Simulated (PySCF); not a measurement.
# The cost of calculations on C5H6O3

C5H6O3 (SMILES COC1=CC(=O)OC1) has 14 atoms, and is taken here as neutral and with spin multiplicity 1. An NMR calculation at the PBE0/pcSseg-1 level (166 basis functions) took 37 s in PySCF, on 1 thread of an Arm Neoverse N1. Every run below took under a minute.

Neighbour distances: C–O 1.20 to 1.42 Å, C–C 1.34 to 1.50 Å, C–H 1.07 to 1.10 Å. NMR calculation with fields on a grid, run with PySCF 2.14.0 (with in-house routines). Settings: pcSseg-1 (166 functions); density fitting. PBE0 took 37 s on 1 thread of an Arm Neoverse N1. Result: mean C shielding 69.0 ppm, mean H shielding 27.31 ppm, HOMO–LUMO gap 6.86 eV.

Another geometry was used too. Neighbour distances: C–O 1.20 to 1.41 Å, C–C 1.35 to 1.50 Å, C–H 1.09 to 1.10 Å. Single point, computed with PySCF 2.14.0 (with in-house routines). Settings: ma-def2-SVP (174 functions); density fitting. ωB97X-D3(BJ) took 7.0 s on 1 thread of an Intel Xeon 6975P-C (Granite Rapids). Result: energy −419.63462 hartree, HOMO–LUMO gap 11.21 eV, dipole 6.18 D.

Each time is the wall time of a single run on a host shared with other jobs, which makes it rough. Results belong to these settings; their convergence is not shown here.
